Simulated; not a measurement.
# The cost of calculations on LiPb2N3

The system is a crystal of composition LiPb2N3. A relaxation of cell and atoms at the r²SCAN+rVV10 level (6 atoms, 8×8×8 k mesh) needed 1.9 min, on 2 threads of an Arm Neoverse V1. Every run below took under five minutes.

Starting cell: 6 atoms, space group Immm, edges of 5.864 Å, angles of 146.7°, 133.4° and 58.4°, 13.28 Å³ per atom. Relaxation of cell and atoms, computed with an electronic-structure code. Further output: fields on a grid. Settings: plane waves to 500 eV with PAW; an 8×8×8 k mesh; no spin polarisation. r²SCAN+rVV10 took 1.9 min on 2 threads of an Arm Neoverse V1. Result: relaxed volume 13.18 Å³/atom, no gap.

Starting cell: 6 atoms, space group P1, edges of 5.923, 5.840 and 5.867 Å, angles of 146.3°, 134° and 58.3°, 13.36 Å³ per atom. Relaxation of cell and atoms, computed with an electronic-structure code. Settings: plane waves to 420 eV with PAW; a 6×6×6 k mesh; no spin polarisation. PBEsol took 2.1 min on 2 threads of an Arm Neoverse V1. Result: relaxed volume 13.28 Å³/atom, no gap.

The r²SCAN+rVV10 run was launched with `dft run input.yaml --threads 2 --pin off --max-ram 2211MiB --backend cpu --events-out ev --progress --plain --runs-dir out`.

Times are wall-clock times, each measured once on a shared host, where other jobs can slow it. The program was a development build of December 2026, and later builds may differ in speed. Results belong to these settings; their convergence is not shown here.
